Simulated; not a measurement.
Timings for Zn3Te4: PBE, RPA@PBE and more

Zn3Te4 has 7 atoms, and is taken here as neutral and with spin multiplicity 1. A run at the RPA@PBE/def2-SVP level (197 basis functions) finished in 15 s, on 4 threads of an Arm Neoverse V1, building on an earlier run. Every run below took under five minutes.

Neighbour distances: Te–Te 2.83 Å, Zn–Te 2.49 to 2.50 Å, Zn–Zn 2.97 Å. Single points, computed with an electronic-structure code. Settings: no search from other starts. Each run used 4 threads of an Arm Neoverse V1.

Method     Basis                      Energy (hartree)  Correlation energy (hartree)  HOMO–LUMO gap (eV)  Wall time  Notes
PBE-D4     def2-SVP (197 functions)   −6408.93910       –                             1.93                4.8 s      core potential; started from an earlier run
r²SCAN-D4  def2-TZVP (344 functions)  −6410.96798       –                             2.29                23 s       core potential; started from an earlier run
HF         STO-3G (162 functions)     −31460.50574      –                             5.67                64 s
B3LYP-D4   def2-TZVP (344 functions)  −6411.09819       –                             3.23                30 s       core potential; started from an earlier run
PBE0-D4    def2-SVP (197 functions)   −6409.09463       –                             3.59                12 s       core potential; started from an earlier run
B2PLYP     def2-TZVP (344 functions)  −6408.95591       –                             –                   49 s       43 frozen orbitals; core potential; started from an earlier run
MP2        def2-SVP (197 functions)   −6402.28828       −1.35390                      –                   12 s       43 frozen orbitals; core potential; started from an earlier run
RPA@PBE    def2-SVP (197 functions)   −6402.65179       −1.82230                      –                   15 s       43 frozen orbitals; core potential; started from an earlier run

No ratio to PBE-D4/def2-SVP is drawn for the higher levels, because of different settings or a start from an earlier run.

The RPA@PBE/def2-SVP run was launched with:
    dft run in.yaml --threads 4 --pin off --events-out ev --progress --plain --max-ram 4787MiB

Times are wall-clock times, each measured once on a shared host, where other jobs can slow it. The times of the program are those of a development build of December 2026. The results hold for the settings shown, and need not be converged.
